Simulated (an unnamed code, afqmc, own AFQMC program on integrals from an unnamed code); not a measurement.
# Timings for GaSiH2: PBE, MP2 and more

GaSiH2 has 4 atoms, and is taken here as neutral and with spin multiplicity 6, which need not be its ground state. A run at the MP2/def2-QZVPP level (219 basis functions) finished in 57 s in the unnamed code, on 1 thread of an Arm Neoverse V1.

Neighbour distances: Ga–Si 2.40 Å, Ga–H 1.56 Å. Single points, run with the unnamed code. Settings: unrestricted.

| Method | Basis | Energy (hartree) | Correlation energy (hartree) | Wall time | Hardware | Notes |
| --- | --- | --- | --- | --- | --- | --- |
| PBE | cc-pVDZ (55 functions) | −2214.74290 | – | 5.5 s | 1 thread, AMD EPYC 7R13 (Zen 3) |  |
| r²SCAN | cc-pVDZ (55 functions) | −2215.15034 | – | 13 s | 1 thread, AMD EPYC 7R13 (Zen 3) |  |
| HF | cc-pVDZ (55 functions) | −2213.02068 | – | 2.6 s | 1 thread, AMD EPYC 7R13 (Zen 3) |  |
| B3LYP | cc-pVDZ (55 functions) | −2215.24553 | – | 2.2 s | 1 thread, AMD EPYC 7R13 (Zen 3) |  |
| PBE0 | cc-pVDZ (55 functions) | −2214.80964 | – | 2.6 s | 1 thread, AMD EPYC 7R13 (Zen 3) |  |
| ωB97M-V | cc-pVDZ (55 functions) | −2215.03508 | – | 7.5 s | 1 thread, AMD EPYC 7R13 (Zen 3) |  |
| B2PLYP | cc-pVDZ (55 functions) | −2214.62568 | – | 2.6 s | 1 thread, AMD EPYC 7R13 (Zen 3) | 19 frozen orbitals |
| MP2 | def2-QZVPP (219 functions) | −2213.24234 | −0.13376 | 57 s | 1 thread, Arm Neoverse V1 | 19 frozen orbitals |
| RPA@PBE | cc-pVDZ (55 functions) | −2213.24473 | −0.25207 | 9.0 s | 1 thread, AMD EPYC 7R13 (Zen 3) | 19 frozen orbitals |

No ratio to PBE/cc-pVDZ is drawn for the higher levels, because of different hardware or settings or searches for a lower state.

The geometry is the same as above. Single point, computed with afqmc (an in-house AFQMC program). Settings: cc-pVDZ (55 functions); unrestricted; 9 correlated electrons; integrals made beforehand. AFQMC/CISD (phaseless, with the CISD trial state; statistical error 0.26 millihartree) result: energy −2213.16433 hartree.

The MP2/def2-QZVPP run was launched with `dft run in.yaml --threads 1 --pin off --events-out ev --progress --plain --max-ram 1843MiB`.

Times are wall-clock times, each measured once on a host shared with other jobs, which makes it rough. The unnamed code was a development build of December 2026, and later builds may differ in speed. Unless noted, its times include a search for a lower state from other starts. The results hold for the settings shown, and need not be converged.
